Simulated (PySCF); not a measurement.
# C4H5N2: results and run times by method

C4H5N2 (SMILES [CH2-]n1ccnc1) has 11 atoms, and is taken here with a charge of −1 and with spin multiplicity 1. A run at the PBE0-D3(BJ)/ma-def2-TZVP level (240 basis functions) took 18 s in PySCF, on 1 thread of an Arm Neoverse N1. Every run below took under a minute.

Neighbour distances: C–N 1.33 to 1.44 Å, C–C 1.39 Å, C–H 1.09 to 1.11 Å. Single points, run with PySCF 2.14.0 (with in-house routines). Settings: ma-def2-TZVP (240 functions); density fitting. Hardware for each run: 1 thread of an Arm Neoverse N1.

| Method | Energy (hartree) | HOMO–LUMO gap (eV) | Wall time |
| --- | --- | --- | --- |
| OPBE | −264.88176 | 1.23 | 42 s |
| PBE-D3(BJ) | −264.68284 | 1.48 | 42 s |
| PBE0-D3(BJ) | −264.68923 | 2.77 | 18 s |

At the same numerical settings on the same kind of machine, PBE0-D3(BJ) took about 0.43 times as long as PBE-D3(BJ). A ratio under one can come from fewer iterations or a quieter host. The highest filled level lies above zero in at least one run, where the extra charge is then held only by the finite basis.

Times are wall-clock times, each measured once on a host shared with other jobs, which makes it rough. Results belong to these settings; their convergence is not shown here.
